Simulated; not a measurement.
# C2H9BSSi: results and run times by method

C2H9BSSi (SMILES CBC[SiH2]S) has 14 atoms, and is taken here as neutral and with spin multiplicity 1. A run at the CCSD(T)/def2-TZVPP level (303 basis functions) needed 17 min, on 4 threads of an Arm Neoverse V2.

Neighbour distances include: Si–S 2.15 Å, Si–C 1.88 Å, B–C 1.55 to 1.56 Å, S–H 1.34 Å. Single points, run with an electronic-structure code. Each run used 4 threads of an Arm Neoverse V2.

| Method | Basis | Energy (hartree) | Correlation energy (hartree) | HOMO–LUMO gap (eV) | Dipole (D) | Wall time | Notes |
| --- | --- | --- | --- | --- | --- | --- | --- |
| LDA | def2-TZVPP (303 functions) | −790.64507 | – | 4.25 | – | 2.0 s |  |
| BLYP-D4 | def2-TZVPP (303 functions) | −794.20313 | – | 4.43 | – | 3.3 s |  |
| B97M-V | def2-TZVPP (303 functions) | −794.10245 | – | 5.13 | – | 15 s |  |
| r²SCAN-D4 | def2-TZVPP (303 functions) | −794.13925 | – | 5.07 | 1.51 | 8.0 s | also forces |
| HF | def2-TZVP (221 functions) | −792.22345 | – | – | 1.71 | 15 s | no search from other starts; also forces |
| HSE06-D4 | def2-TZVPP (303 functions) | −793.84698 | – | 5.81 | – | 5.5 s |  |
| PBE0-D4 | def2-TZVPP (303 functions) | −793.86923 | – | 6.59 | – | 5.5 s |  |
| r²SCANh-D4 | def2-TZVPP (303 functions) | −794.13410 | – | 5.85 | – | 8.5 s |  |
| PBE-QIDH | def2-TZVPP (303 functions) | −793.67580 | – | – | – | 9.5 s | 13 frozen orbitals |
| MP2 | def2-QZVPP (581 functions) | −793.06455 | −0.81304 | – | – | 43 s | 13 frozen orbitals |
| RPA@PBE | def2-TZVPP (303 functions) | −793.51615 | −1.34746 | – | – | 8.5 s | 13 frozen orbitals |
| CCSD(T) | def2-TZVPP (303 functions) | −793.08927 | −0.86295 | – | – | 17 min | 13 frozen orbitals |

With matching settings and hardware, PBE-QIDH/def2-TZVPP took about 4.9 times as long as LDA/def2-TZVPP, RPA@PBE/def2-TZVPP about 4.3 times and CCSD(T)/def2-TZVPP about 520 times. No ratio to LDA/def2-TZVPP is drawn for r²SCAN-D4/def2-TZVPP or MP2/def2-QZVPP, since the runs differ in settings.

The CCSD(T)/def2-TZVPP run was launched with `dft run in.yaml --threads 4 --pin off --events-out ev --progress --plain --max-ram 10444MiB`.

Times are wall-clock times, each measured once on a shared host, where other jobs can slow it. The times of the program are those of a development build of December 2026. Unless noted, its times include a search for a lower state from other starts. Results belong to these settings; their convergence is not shown here.
